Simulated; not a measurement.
# How long does r²SCAN take for C5H3BrN2O?

C5H3BrN2O (SMILES O=Cc1ncncc1Br) has 12 atoms, and is taken here as neutral and with spin multiplicity 1. A run at the r²SCAN-D4/def2-SVP level (159 basis functions) needed 8.4 s, on 2 threads of an Intel Xeon at 2.5 GHz (Skylake/Cascade Lake). Every run below took under ten seconds.

Neighbour distances include: C–Br 1.88 Å, C–O 1.20 Å, C–N 1.31 to 1.33 Å, C–C 1.40 to 1.48 Å. Single points, computed with an electronic-structure code. Hardware for each run: 2 threads of an Intel Xeon at 2.5 GHz (Skylake/Cascade Lake).

| Method | Basis | Energy (hartree) | HOMO–LUMO gap (eV) | Wall time | Notes |
| --- | --- | --- | --- | --- | --- |
| r²SCAN-D4 | def2-SVP (159 functions) | −2950.39079 | 2.61 | 8.4 s | no search from other starts |
| HF | STO-3G (61 functions) | −2914.69742 | – | 2.3 s |  |

No cost ratio is given, since the runs differ in settings.

The r²SCAN-D4/def2-SVP run was launched with `dft run input.yaml --threads 2 --pin off --max-ram 5220MiB --events-out events.jsonl --progress --plain --runs-dir runs`.

Times are wall-clock times, each measured once on a host shared with other jobs, which makes it rough. The times of the program are those of a development build of December 2026. Unless noted, its times include a search for a lower state from other starts. Results belong to these settings; their convergence is not shown here.
